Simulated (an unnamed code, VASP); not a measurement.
# LuNi4Sn at 2 levels of theory: results, times and hardware

The system is a periodic cell of composition LuNi4Sn. A run at the r²SCAN level (24 atoms, 3×3×3 k mesh) took 13 s in the unnamed code, on 8 threads of an AMD EPYC 7R43 (Zen 3).

Cell: 24 atoms, space group F-43m, edges of 6.927 Å, angles of 90°, 13.85 Å³ per atom. Single point with forces and stress, computed with the unnamed code. Settings: plane waves to 500 eV with PAW; a 3×3×3 k mesh; no spin polarisation. r²SCAN took 13 s on 8 threads of an AMD EPYC 7R43 (Zen 3). Result: no gap, pressure 0.0 GPa, largest force 0.007 eV/Å.

Another cell: 24 atoms, space group F-43m, edges of 6.897 Å, angles of 90°, 13.67 Å³ per atom. Single point with forces, stress and fields on a grid, computed with VASP 6.6.1. Settings: plane waves to 520 eV with PAW (Lu, Ni, Sn_d); a 3×3×3 k mesh; no spin polarisation; PBEsol with 1 MPI rank on an Intel Xeon 6975P-C (Granite Rapids). Result: no gap, pressure 0.2 GPa, largest force 0.008 eV/Å.

The r²SCAN run was launched with `dft run input.yaml --threads 8 --pin off --max-ram 14336MiB --backend cpu --events-out ev --progress --plain --runs-dir out`.

Times are wall-clock times, each measured once on a shared host, where other jobs can slow it. The times of the unnamed code are those of a development build of December 2026. The results hold for the settings shown, and need not be converged.
